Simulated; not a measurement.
# What PBE and PBE0 cost for C12H9N5S3

C12H9N5S3 has 29 atoms, and is taken here with a charge of +1 and with spin multiplicity 2. A run at the PBE0-D4/def2-TZVP level (692 basis functions) took 7.0 s, on one NVIDIA H100 GPU and 2 threads of an AMD EPYC 7R13 (Zen 3). Every run below took under ten seconds.

Neighbour distances: C–S 1.75 to 1.78 Å, C–N 1.18 to 1.45 Å, C–C 1.39 to 1.44 Å, C–H 1.10 to 1.11 Å. Single points, run with an electronic-structure code. Settings: def2-TZVP (692 functions); unrestricted; no search from other starts; density fitting. Hardware for each run: one NVIDIA H100 GPU and 2 threads of an AMD EPYC 7R13 (Zen 3).
- PBE-D4 (started from an earlier run): 5.5 s; energy −1929.73859 hartree
- PBE0-D4: 7.0 s; energy −1929.82413 hartree

No ratio is drawn from the two times, since the runs differ in settings.

The PBE0-D4 run was launched with `dft run in.yaml --threads 2 --pin off --events-out ev --progress --plain --max-ram 32768MiB --backend cuda --devices 0, --max-vram 18GiB`.

Times are wall-clock times, each measured once on a host shared with other jobs, which makes it rough. Other jobs may have used the GPU too. The times of the program are those of a development build of December 2026. Results belong to these settings; their convergence is not shown here.
